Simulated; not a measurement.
How long does CCSD(T) take for CClFSi?

CClFSi has 4 atoms, and is taken here as neutral and with spin multiplicity 1. A run at the CCSD(T)/def2-TZVPP level (146 basis functions) took 17 s, on 2 threads of an Arm Neoverse V2. Every run below took under a minute.

Neighbour distances: Si–F 1.60 Å, C–Cl 1.62 Å, Si–C 1.72 Å. Single points, computed with an electronic-structure code. Settings: def2-TZVPP (146 functions). Hardware for each run: 2 threads of an Arm Neoverse V2.

Method     Energy (hartree)  Correlation energy (hartree)  HOMO–LUMO gap (eV)  Wall time  Notes
PBE-D4     −887.16968        –                             –                   1.1 s
r²SCAN-D4  −887.51476        –                             –                   2.5 s
B3LYP-D4   −887.67190        –                             –                   1.6 s
PBE0-D4    −887.21659        –                             2.60                1.4 s
ωB97M-V    −887.55490        –                             –                   7.5 s
CCSD(T)    −886.46485        −0.75177                      –                   17 s       12 frozen orbitals

With matching settings and hardware, r²SCAN-D4 took about 2.2 times as long as PBE-D4, ωB97M-V about 6.5 times and CCSD(T) about 14 times.

The CCSD(T) run was launched with:
    dft run in.yaml --threads 2 --pin off --events-out ev --progress --plain --max-ram 4352MiB

Times are wall-clock times, each measured once on a shared host, where other jobs can slow it. The times of the program are those of a development build of December 2026. Unless noted, its times include a search for a lower state from other starts. The results hold for the settings shown, and need not be converged.
